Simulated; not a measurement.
# W17GaS36 at 3 levels of theory: results, times and hardware

The system is a supercell of composition W17GaS36. A run at the HSE06 level (54 atoms, 1×1×1 shifted k mesh) took 1.8 min, on one NVIDIA H100 GPU and 2 threads of an AMD EPYC 7R13 (Zen 3), building on an earlier run. Every run below took under five minutes.

Cell: 54 atoms, edges of 9.381, 9.381 and 12.165 Å, angles of 90°, 90° and 120°, 17.17 Å³ per atom. Single points with forces, computed with an electronic-structure code. Settings: a 1×1×1 shifted k mesh; spin-polarised; total moment held. Hardware for each run: one NVIDIA H100 GPU and 2 threads of an AMD EPYC 7R13 (Zen 3).

| Method | Basis | Gap (eV) | Largest force (eV/Å) | Net moment (μB) | Wall time | Notes |
| --- | --- | --- | --- | --- | --- | --- |
| PBE | PAW (an earlier set), 550 eV | 0.22 | 0.020 | 1.00 | 8.4 s |  |
| r²SCAN | PAW (an earlier set), 500 eV | 0.41 | 0.336 | 1.00 | 31 s |  |
| HSE06 | PAW (an earlier set), 420 eV | – | 0.565 | – | 1.8 min | started from an earlier run; also populations, field gradients and analysis of states |

No ratio to PBE is drawn for r²SCAN or HSE06, since the runs differ in settings. At one k point in this cell, the results of HSE06 may be off.

Each time is the wall time of a single run on a shared host, where other jobs can slow it. Other jobs may have used the GPU too. The times of the program are those of a development build of December 2026. With spin, its times can include a search for a lower state. Gaps lie between the cell's highest filled and lowest empty level on the k mesh. The 1×1×1 mesh is coarse, and a denser one would cost more. Some runs may not have reached the lowest state. Results belong to these settings; their convergence is not shown here.
